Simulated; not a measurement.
# Timings for TiSiH5O3F: PBE and B3LYP

TiSiH5O3F has 11 atoms, and is taken here as neutral and with spin multiplicity 1. A geometry optimisation at the B3LYP/def2-SVP level (130 basis functions) took 37 s, on 4 threads of an Arm Neoverse V2. Every run below took under a minute.

Neighbour distances at the start include: Ti–Si 3.19 Å, Ti–F 1.83 Å, Ti–O 1.92 Å, Si–O 1.68 Å. Geometry optimisation, run with an electronic-structure code. Settings: def2-SVP (130 functions). B3LYP took 37 s on 4 threads of an Arm Neoverse V2. Result: energy −1467.34275 hartree, dipole 1.61 D.

Neighbour distances at the start include: Ti–Si 3.20 Å, Ti–F 1.83 Å, Ti–O 1.92 Å, Si–O 1.68 Å. Geometry optimisation, computed with an electronic-structure code. Settings: def2-SVP (130 functions). PBE took 50 s on 4 threads of an Arm Neoverse V1. Result: energy −1466.61273 hartree, dipole 2.82 D.

The B3LYP run was launched with `dft run input.yaml --threads 4 --pin off --max-ram 5120MiB --backend cpu --events-out ev --progress --plain --runs-dir out`.

Times are wall-clock times, each measured once on a host shared with other jobs, which makes it rough. The times of the program are those of a development build of December 2026. Unless noted, its times include a search for a lower state from other starts. The results hold for the settings shown, and need not be converged.
